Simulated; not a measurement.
# How long does MP2 take for Cu4Al2?

Cu4Al2 has 6 atoms, and is taken here with a charge of −1 and with spin multiplicity 2. A run at the MP2/def2-TZVPD level (278 basis functions) took 21 s, on 4 threads of an AMD EPYC 9R45 (Zen 5), building on an earlier run. Every run below took under a minute.

Neighbour distances: Cu–Cu 2.44 to 2.48 Å, Cu–Al 2.37 to 2.57 Å, Al–Al 2.96 Å. Single points, computed with an electronic-structure code. Settings: def2-TZVPD (278 functions); unrestricted; no search from other starts; started from an earlier run. Each run used 4 threads of an AMD EPYC 9R45 (Zen 5).

| Method | Energy (hartree) | Correlation energy (hartree) | Wall time | Notes |
| --- | --- | --- | --- | --- |
| PBE-D4 | −7045.95023 | – | 4.9 s | also forces |
| r²SCAN-D4 | −7047.05071 | – | 13 s |  |
| HF | −7039.57871 | – | 20 s |  |
| PBE0-D4 | −7045.92732 | – | 12 s |  |
| PBE-QIDH | −7044.57970 | – | 23 s | 46 frozen orbitals |
| MP2 | −7041.55855 | −1.97985 | 21 s | 46 frozen orbitals |

No ratio to PBE-D4 is drawn for the higher levels, since the runs differ in settings. The highest filled level lies above zero in at least one run, where the extra charge is then held only by the finite basis. ⟨S²⟩ of the unrestricted determinant reaches 1.39, against 0.75 for a pure spin state.

The MP2 run was launched with `dft run in.yaml --threads 4 --pin off --events-out ev --progress --plain --max-ram 4787MiB`.

Times are wall-clock times, each measured once on a host shared with other jobs, which makes it rough. The program was a development build of December 2026, and later builds may differ in speed. Results belong to these settings; their convergence is not shown here.
